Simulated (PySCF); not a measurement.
# GeSiN2H7 at 2 levels of theory: results, times and hardware

GeSiN2H7 (SMILES [SiH3]N[NH][GeH2]) has 11 atoms, and is taken here as neutral and with spin multiplicity 2. A run at the B3LYP-D3(BJ)/def2-TZVP level (189 basis functions) needed 38 s in PySCF, on 1 thread of an Intel Xeon at 2.5 GHz. Every run below took under a minute.

Neighbour distances include: Ge–N 1.86 Å, Si–N 1.74 Å, N–N 1.38 Å, Ge–H 1.56 Å. Single points, computed with PySCF 2.14.0 (with in-house routines). Settings: unrestricted; density fitting. Each one ran with 1 thread of an Intel Xeon at 2.5 GHz.
- HF (aug-pcseg-1, 172 functions): 12 s; energy −2476.89103 hartree, dipole 0.09 D
- B3LYP-D3(BJ) (def2-TZVP, 189 functions): 38 s; energy −2480.29078 hartree, dipole 0.85 D

No cost ratio is given, since the runs differ in settings.

Each time is the wall time of a single run on a host shared with other jobs, which makes it rough. The results hold for the settings shown, and need not be converged.
